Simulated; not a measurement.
# How long does CCSD(T) take for CH6ClFOSSi2?

CH6ClFOSSi2 (SMILES CO[SiH](F)S[SiH2]Cl) has 13 atoms, and is taken here as neutral and with spin multiplicity 1. A run at the CCSD(T)/def2-TZVPP level (345 basis functions) finished in 34 s, on one NVIDIA H100 GPU and 2 threads of an AMD EPYC 7R13 (Zen 3). Every run below took under a minute.

Neighbour distances include: Si–Cl 2.05 Å, Si–S 2.13 Å, Si–F 1.59 Å, Si–O 1.61 Å. Single points, run with an electronic-structure code. Hardware for each run: one NVIDIA H100 GPU and 2 threads of an AMD EPYC 7R13 (Zen 3).

| Method | Basis | Energy (hartree) | Correlation energy (hartree) | HOMO–LUMO gap (eV) | Dipole (D) | Wall time | Notes |
| --- | --- | --- | --- | --- | --- | --- | --- |
| PBE-D4 | def2-TZVPP (345 functions) | −1653.63747 | – | 5.78 | 1.45 | 7.0 s | also forces |
| r²SCAN-D4 | def2-TZVPP (345 functions) | −1654.31520 | – | 6.44 | 1.46 | 7.5 s | also forces |
| B3LYP-D4 | def2-TZVPP (345 functions) | −1654.61684 | – | 7.46 | 1.46 | 6.5 s | also forces |
| PBE0-D4 | def2-TZVPP (345 functions) | −1653.77259 | – | 7.92 | – | 8.5 s |  |
| ωB97X-V | def2-TZVPP (345 functions) | −1654.23214 | – | 12.36 | – | 6.0 s |  |
| B2PLYP | def2-TZVPP (345 functions) | −1653.88608 | – | – | – | 9.5 s | 23 frozen orbitals |
| MP2 | def2-QZVPP (631 functions) | −1652.35225 | −1.36806 | – | – | 9.0 s | 23 frozen orbitals |
| CCSD(T) | def2-TZVPP (345 functions) | −1652.30445 | −1.37324 | – | – | 34 s | 23 frozen orbitals |

No ratio to PBE-D4/def2-TZVPP is drawn for the higher levels, because of different settings or a GPU on a shared host.

The CCSD(T)/def2-TZVPP run was launched with `dft run in.yaml --threads 2 --pin off --events-out ev --progress --plain --max-ram 32768MiB --backend cuda --devices 0, --max-vram 18GiB`.

Times are wall-clock times, each measured once on a shared host, where other jobs can slow it. Other jobs may have used the GPU too. The times of the program are those of a development build of December 2026. Unless noted, its times include a search for a lower state from other starts. Results belong to these settings; their convergence is not shown here.
